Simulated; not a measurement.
# The cost of calculations on C2S2

C2S2 (SMILES S=C=C=S) has 4 atoms, and is taken here as neutral and with spin multiplicity 3, which need not be its ground state. A run at the CCSD(T)/def2-TZVPP level (146 basis functions) needed 7.5 s, on 2 threads of an AMD EPYC 9R45 (Zen 5). Every run below took under ten seconds.

Neighbour distances: C–S 1.57 Å, C–C 1.27 Å. Single points, computed with an electronic-structure code. Settings: unrestricted. Each one ran with 2 threads of an AMD EPYC 9R45 (Zen 5).
- PBE0 (def2-TZVPD, 166 functions; also forces): 2.0 s; energy −872.20860 hartree
- CCSD(T) (def2-TZVPP, 146 functions; 12 frozen orbitals): 7.5 s; energy −871.45101 hartree, correlation energy −0.67088 hartree

No ratio is drawn from the two times, since the runs differ in settings.

The CCSD(T)/def2-TZVPP run was launched with `dft run input.yaml --threads 2 --pin off --max-ram 4350MiB --events-out events.jsonl --progress --plain --runs-dir runs`.

Each time is the wall time of a single run on a host shared with other jobs, which makes it rough. The program was a development build of December 2026, and later builds may differ in speed. Unless noted, its times include a search for a lower state from other starts. The results hold for the settings shown, and need not be converged.
